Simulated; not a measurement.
# How long does HSE06 take for YSi17N24H?

The system is a supercell of composition YSi17N24H with a charge of −1 per cell. A run at the HSE06 level (43 atoms, 1×1×1 shifted k mesh) finished in 25 s, on one NVIDIA H100 GPU and 2 threads of an AMD EPYC 7R13 (Zen 3).

Cell: 43 atoms, edges of 7.625, 7.625 and 8.731 Å, angles of 90°, 90° and 120°, 10.22 Å³ per atom. Single point with forces, populations and analysis of states, run with an electronic-structure code. Settings: plane waves to 420 eV with PAW; a 1×1×1 shifted k mesh; spin-polarised; symmetry off. HSE06 took 25 s on one NVIDIA H100 GPU and 2 threads of an AMD EPYC 7R13 (Zen 3). Result: gap 1.73 eV, largest force 0.679 eV/Å, net moment 1.00 μB.

The forces show that the atoms are well away from equilibrium.

Starting cell: 43 atoms, edges of 7.625, 7.625 and 8.731 Å, angles of 90°, 90° and 120°, 10.22 Å³ per atom. Its atoms' positions may differ from those above. Relaxation of the atoms, run with an electronic-structure code. Further output: populations and fields on a grid. Settings: plane waves to 420 eV with PAW; a 1×1×1 shifted k mesh; spin-polarised; symmetry off. PBEsol took 31 s on one NVIDIA H100 GPU and 2 threads of an AMD EPYC 7R13 (Zen 3). Result: gap 0.67 eV, net moment 1.00 μB.

The HSE06 run was launched with `dft run in.yaml --threads 2 --pin off --max-ram 20900MiB --runs-dir r --events-out ev --progress --plain --backend cuda --devices 0, --max-vram 18GiB`.

Each time is the wall time of a single run on a shared host, where other jobs can slow it. Other jobs may have used the GPU too. The times of the program are those of a development build of December 2026. With spin, its times can include a search for a lower state. Gaps lie between the cell's highest filled and lowest empty level on the k mesh. The 1×1×1 mesh is coarse, and a denser one would cost more. The results hold for the settings shown, and need not be converged.
